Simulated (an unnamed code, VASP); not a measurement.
# What r²SCAN cost for Sr3CdO4

The system is a crystal of composition Sr3CdO4. A relaxation of cell and atoms at the r²SCAN+rVV10 level (8 atoms, 4×4×4 k mesh) needed 53 min in VASP, with 1 MPI rank on an Intel Xeon.

Starting cell: 8 atoms, space group P-43m, edges of 6.002 Å, angles of 90°, 27.03 Å³ per atom. Relaxation of cell and atoms, run with VASP 6.6.1. Settings: plane waves to 660 eV with PAW (Cd, O, Sr_sv); a 4×4×4 k mesh; no spin polarisation. r²SCAN+rVV10 took 53 min with 1 MPI rank on an Intel Xeon. Result: relaxed volume 27.57 Å³/atom, gap 2.43 eV.

The time of r²SCAN+rVV10 includes a first relaxation with PBE, which took 11 min.

Starting cell: 8 atoms, space group P1, edges of 5.935, 6.035 and 6.039 Å, angles of 90.1°, 89.9° and 89.3°, 27.04 Å³ per atom. Relaxation of cell and atoms, run with the unnamed code. Settings: plane waves to 420 eV with PAW; a 4×4×4 k mesh; no spin polarisation; PBEsol. Result: relaxed volume 27.04 Å³/atom, gap 2.27 eV.

Each step of the r²SCAN+rVV10 run was launched with `mpirun -np 1 vasp_std > vasp.out`.

Each time is the wall time of a single run on a shared host, where other jobs can slow it. Gaps are read on the k mesh, which can miss the band edges. The results hold for the settings shown, and need not be converged.
